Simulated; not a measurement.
# LiSiH3Se: results and run times by method

LiSiH3Se has 6 atoms, and is taken here as neutral and with spin multiplicity 1. A run at the CCSD(T)/def2-TZVPP level (151 basis functions) took 30 s, on 2 threads of an Arm Neoverse V1. Every run below took under a minute.

Neighbour distances include: Si–Se 2.21 Å, Li–Se 2.31 Å, Li–Si 2.55 Å, Si–H 1.49 to 1.55 Å. Single points, computed with an electronic-structure code. Settings: def2-TZVPP (151 functions). Each one ran with 2 threads of an Arm Neoverse V1.

| Method | Energy (hartree) | Correlation energy (hartree) | HOMO–LUMO gap (eV) | Wall time | Notes |
| --- | --- | --- | --- | --- | --- |
| PBE-D4 | −2699.91465 | – | – | 1.9 s |  |
| r²SCAN-D4 | −2700.41092 | – | – | 4.7 s |  |
| B3LYP-D4 | −2700.52721 | – | – | 2.8 s |  |
| PBE0-D4 | −2700.02906 | – | 4.77 | 2.7 s |  |
| ωB97M-V | −2700.27962 | – | – | 10 s |  |
| CCSD(T) | −2698.55075 | −0.48996 | – | 30 s | 14 frozen orbitals |

On like hardware and at like settings, r²SCAN-D4 took about 2.4 times as long as PBE-D4, ωB97M-V about 5.2 times and CCSD(T) about 15 times.

The CCSD(T) run was launched with `dft run in.yaml --threads 2 --pin off --events-out ev --progress --plain --max-ram 4352MiB`.

Each time is the wall time of a single run on a shared host, where other jobs can slow it. The times of the program are those of a development build of December 2026. Unless noted, its times include a search for a lower state from other starts. Results belong to these settings; their convergence is not shown here.
